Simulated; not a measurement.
# What PBE and CCSD(T) cost for La2H6O6

La2H6O6 has 14 atoms, and is taken here as neutral and with spin multiplicity 1. A run at the CCSD(T)/def2-SVP level (178 basis functions) finished in 3.7 min, on 4 threads of an Arm Neoverse V1, building on an earlier run. Every run below took under five minutes.

Neighbour distances include: La–La 3.26 Å, La–O 2.39 to 3.11 Å, O–O 1.46 to 1.47 Å, La–H 2.20 to 2.69 Å. Single points, computed with an electronic-structure code. Settings: no search from other starts; core potential; started from an earlier run. Each run used 4 threads of an Arm Neoverse V1.
- PBE-D4 (def2-TZVP, 302 functions; also forces): 8.5 s; energy −517.86696 hartree, HOMO–LUMO gap 2.58 eV, dipole 3.65 D
- B97M-V (def2-TZVP, 302 functions): 38 s; energy −518.16311 hartree, HOMO–LUMO gap 3.21 eV
- r²SCAN-D4 (def2-TZVP, 302 functions): 16 s; energy −518.09666 hartree, HOMO–LUMO gap 3.16 eV
- BHLYP-D4 (def2-TZVP, 302 functions): 12 s; energy −517.86831 hartree, HOMO–LUMO gap 6.65 eV
- PBE0-D4 (def2-TZVP, 302 functions): 11 s; energy −517.78352 hartree, HOMO–LUMO gap 4.77 eV
- CCSD(T) (def2-SVP, 178 functions; 6 frozen orbitals): 3.7 min; energy −516.12694 hartree, correlation energy −1.62142 hartree

No ratio to PBE-D4/def2-TZVP is drawn for the higher levels, since the runs differ in settings.

The CCSD(T)/def2-SVP run was launched with `dft run in.yaml --threads 4 --pin off --events-out ev --progress --plain --max-ram 4787MiB`.

Times are wall-clock times, each measured once on a shared host, where other jobs can slow it. The program was a development build of December 2026, and later builds may differ in speed. The results hold for the settings shown, and need not be converged.
